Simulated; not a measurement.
# What PBE and MP2 cost for Al11

Al11 has 11 atoms, and is taken here as neutral and with spin multiplicity 2. A run at the MP2/def2-SVP level (198 basis functions) finished in 17 s, on 6 threads of an Intel Xeon at 2.7 GHz, building on an earlier run.

Neighbour distances: Al–Al 2.49 to 2.96 Å. Single points, run with an electronic-structure code. Settings: unrestricted; no search from other starts; started from an earlier run. Hardware for each run: 6 threads of an Intel Xeon at 2.7 GHz.

| Method | Basis | Energy (hartree) | Correlation energy (hartree) | Dipole (D) | Wall time | Notes |
| --- | --- | --- | --- | --- | --- | --- |
| PBE-D4 | def2-TZVP (407 functions) | −2665.51670 | – | 0.67 | 20 s | also forces |
| r²SCAN-D4 | def2-TZVP (407 functions) | −2666.64900 | – | – | 1.9 min |  |
| HF | def2-TZVP (407 functions) | −2661.06524 | – | – | 66 s |  |
| PBE0-D4 | def2-TZVP (407 functions) | −2665.71435 | – | – | 85 s |  |
| MP2 | def2-SVP (198 functions) | −2660.89180 | −0.75470 | – | 17 s | 55 frozen orbitals |

No ratio to PBE-D4/def2-TZVP is drawn for r²SCAN-D4/def2-TZVP, PBE0-D4/def2-TZVP or MP2/def2-SVP, since the runs differ in settings. ⟨S²⟩ of the unrestricted determinant reaches 3.32, against 0.75 for a pure spin state.

The MP2/def2-SVP run was launched with `dft run in.yaml --threads 6 --pin off --events-out ev --progress --plain --max-ram 7833MiB`.

Each time is the wall time of a single run on a shared host, where other jobs can slow it. The times of the program are those of a development build of December 2026. Results belong to these settings; their convergence is not shown here.
